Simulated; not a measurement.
# The cost of calculations on InAlSiNH3

InAlSiNH3 has 7 atoms, and is taken here as neutral and with spin multiplicity 1. A run at the r²SCAN-D4/def2-SVP level (91 basis functions) finished in 7.2 s, on 1 thread of an AMD EPYC (Zen 3).

Neighbour distances include: In–Al 2.91 Å, In–N 2.26 Å, Al–Si 2.78 Å, Si–N 1.62 Å. Single points, computed with an electronic-structure code. Each one ran with 1 thread of an AMD EPYC (Zen 3).

| Method | Basis | Energy (hartree) | HOMO–LUMO gap (eV) | Wall time | Notes |
| --- | --- | --- | --- | --- | --- |
| r²SCAN-D4 | def2-SVP (91 functions) | −778.40132 | 3.53 | 7.2 s | no search from other starts; core potential |
| HF | STO-3G (53 functions) | −6262.93011 | – | 2.4 s |  |

No ratio is drawn from the two times, since the runs differ in settings.

The r²SCAN-D4/def2-SVP run was launched with `dft run input.yaml --threads 1 --pin off --max-ram 2610MiB --events-out events.jsonl --progress --plain --runs-dir runs`.

Times are wall-clock times, each measured once on a shared host, where other jobs can slow it. The program was a development build of December 2026, and later builds may differ in speed. Unless noted, its times include a search for a lower state from other starts. Results belong to these settings; their convergence is not shown here.
